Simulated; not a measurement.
Si2P at 10 levels of theory: results, times and hardware

Si2P has 3 atoms, and is taken here as neutral and with spin multiplicity 6, which need not be its ground state. A run at the CCSD(T)/def2-QZVPP level (210 basis functions) took 5.4 min, on 4 threads of an Arm Neoverse V1.

Neighbour distances: Si–P 2.10 Å, Si–Si 2.23 Å. Single points, computed with an electronic-structure code. Settings: unrestricted.

Method    Basis                       Energy (hartree)  Correlation energy (hartree)  Wall time  Hardware                                            Notes
PBE       cc-pVDZ (54 functions)      −919.63671        –                             15 s       1 thread, Arm Neoverse V1
r²SCAN    cc-pVDZ (54 functions)      −920.00687        –                             36 s       1 thread, Arm Neoverse V1
HF        cc-pVDZ (54 functions)      −918.41899        –                             3.6 s      1 thread, Arm Neoverse V1
B3LYP     cc-pVDZ (54 functions)      −920.13030        –                             24 s       1 thread, Arm Neoverse V1
PBE0      cc-pVDZ (54 functions)      −919.71947        –                             10 s       1 thread, Arm Neoverse V1
ωB97M-V   cc-pVDZ (54 functions)      −920.01876        –                             58 s       1 thread, Arm Neoverse V1
B2PLYP    cc-pVDZ (54 functions)      −919.69697        –                             13 s       1 thread, Arm Neoverse V1                           15 frozen orbitals
RPA@PBE   cc-pVDZ (54 functions)      −918.78915        −0.39531                      23 s       1 thread, Arm Neoverse V1                           15 frozen orbitals
CCSD(T)   cc-pVDZ (54 functions)      −918.66389        −0.24489                      31 s       1 thread, Arm Neoverse V1                           15 frozen orbitals
CCSD(T)   cc-pVTZ (102 functions)     −918.75725        −0.30709                      16 s       1 × NVIDIA H100 + 2 threads, AMD EPYC 7R13 (Zen 3)  15 frozen orbitals; also forces
CCSD(T)   def2-QZVPP (210 functions)  −918.78734        −0.32589                      5.4 min    4 threads, Arm Neoverse V1                          15 frozen orbitals
CCSDT(Q)  cc-pVDZ (54 functions)      −918.66712        −0.24813                      83 s       1 thread, Arm Neoverse V1                           15 frozen orbitals

No ratio to PBE/cc-pVDZ is drawn for the higher levels, because of different hardware or settings or searches for a lower state. CCSDT(Q)/cc-pVDZ lies 3.23 millihartree below CCSD(T)/cc-pVDZ.

The CCSD(T)/def2-QZVPP run was launched with:
    dft run in.yaml --threads 4 --pin off --events-out ev --progress --plain --max-ram 9574MiB

Each time is the wall time of a single run on a host shared with other jobs, which makes it rough. Other jobs may have used the GPU too. The times of the program are those of a development build of December 2026. Unless noted, its times include a search for a lower state from other starts. Results belong to these settings; their convergence is not shown here.
